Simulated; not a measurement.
# Timings for C3H9ISn: PBE, CCSD(T) and more

C3H9ISn has 14 atoms, and is taken here with a charge of +1 and with spin multiplicity 2. A run at the CCSD(T)/def2-TZVPP level (319 basis functions) took 5.6 min, on one NVIDIA H100 GPU and 2 threads of an AMD EPYC 7R13 (Zen 3). Every run below took under ten minutes.

Neighbour distances: Sn–I 2.71 Å, Sn–C 2.14 Å, C–H 1.09 Å. Single points, run with an electronic-structure code. Settings: unrestricted; core potential. Hardware for each run: one NVIDIA H100 GPU and 2 threads of an AMD EPYC 7R13 (Zen 3).

| Method | Basis | Energy (hartree) | Correlation energy (hartree) | Wall time | Notes |
| --- | --- | --- | --- | --- | --- |
| PBE-D4 | def2-TZVPP (319 functions) | −631.34726 | – | 20 s |  |
| r²SCAN-D4 | def2-TZVPP (319 functions) | −631.64959 | – | 27 s |  |
| B3LYP-D4 | def2-TZVPP (319 functions) | −631.71840 | – | 32 s |  |
| PBE0-D4 | def2-TZVPP (319 functions) | −631.39958 | – | 30 s |  |
| ωB97M-V | def2-TZVPP (319 functions) | −631.37083 | – | 2.5 min |  |
| B2PLYP | def2-TZVPP (319 functions) | −631.02270 | – | 91 s | 11 frozen orbitals |
| MP2 | def2-QZVPP (605 functions) | −630.41403 | −1.74797 | 2.6 min | 11 frozen orbitals |
| CCSD(T) | def2-TZVPP (319 functions) | −630.04219 | −1.38566 | 5.6 min | 11 frozen orbitals |

No ratio to PBE-D4/def2-TZVPP is drawn for the higher levels, because of different settings or searches for a lower state.

The CCSD(T)/def2-TZVPP run was launched with `dft run in.yaml --threads 2 --pin off --events-out ev --progress --plain --max-ram 32768MiB --backend cuda --devices 0, --max-vram 18GiB`.

Each time is the wall time of a single run on a shared host, where other jobs can slow it. Other jobs may have used the GPU too. The program was a development build of December 2026, and later builds may differ in speed. Unless noted, its times include a search for a lower state from other starts. The results hold for the settings shown, and need not be converged.
